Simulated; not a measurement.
Timings for CF2Si2: HF and r²SCAN

CF2Si2 (SMILES F[Si]C#[Si]F) has 5 atoms, and is taken here as neutral and with spin multiplicity 3, which need not be its ground state. A run at the r²SCAN-D4/def2-SVP level (78 basis functions) needed 3.9 s, on 1 thread of an Intel Xeon 6975P-C (Granite Rapids). Every run below took under ten seconds.

Neighbour distances: Si–F 1.64 Å, Si–C 1.77 Å. Single points, computed with an electronic-structure code. Settings: unrestricted. Hardware for each run: 1 thread of an Intel Xeon 6975P-C (Granite Rapids).

Method     Basis                    Energy (hartree)  Wall time  Notes
r²SCAN-D4  def2-SVP (78 functions)  −816.18308        3.9 s      no search from other starts
HF         STO-3G (33 functions)    −804.52701        0.69 s

No ratio is drawn from the two times, since the runs differ in settings. ⟨S²⟩ of the unrestricted determinant reaches 2.18, against 2.00 for a pure spin state.

The r²SCAN-D4/def2-SVP run was launched with:
    dft run input.yaml --threads 1 --pin off --max-ram 2610MiB --events-out events.jsonl --progress --plain --runs-dir runs

Times are wall-clock times, each measured once on a host shared with other jobs, which makes it rough. The program was a development build of December 2026, and later builds may differ in speed. Unless noted, its times include a search for a lower state from other starts. The results hold for the settings shown, and need not be converged.
